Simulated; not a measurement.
# What B97 and LC-ωPBE cost for CH4ClFOSn

CH4ClFOSn (SMILES O[C](F)(Cl)[SnH3]) has 9 atoms, and is taken here as neutral and with spin multiplicity 3, which need not be its ground state. A run at the LC-ωPBE/def2-TZVPD level (255 basis functions) took 24 s, on 4 threads of an Arm Neoverse V1. Every run below took under a minute.

Neighbour distances include: Sn–C 2.20 Å, C–Cl 1.78 Å, C–F 1.37 Å, C–O 1.37 Å. Single points, run with an electronic-structure code. Each one ran with 4 threads of an Arm Neoverse V1.
- B97 (def2-TZVPP, 241 functions; restricted open-shell; core potential; also forces): 13 s; energy −889.83604 hartree, dipole 1.99 D
- LC-ωPBE (def2-TZVPD, 255 functions; unrestricted; core potential): 24 s; energy −889.72213 hartree
- r²SCANh-D3(BJ)-ATM (STO-3G, 55 functions; unrestricted; also forces): 4.2 s; energy −6633.01540 hartree, dipole 3.81 D

No ratio to B97/def2-TZVPP is drawn for LC-ωPBE/def2-TZVPD or r²SCANh-D3(BJ)-ATM/STO-3G, since the runs differ in settings.

The LC-ωPBE/def2-TZVPD run was launched with `dft run in.yaml --threads 4 --pin off --events-out ev --progress --plain --max-ram 10444MiB`.

Times are wall-clock times, each measured once on a host shared with other jobs, which makes it rough. The program was a development build of December 2026, and later builds may differ in speed. Unless noted, its times include a search for a lower state from other starts. Results belong to these settings; their convergence is not shown here.
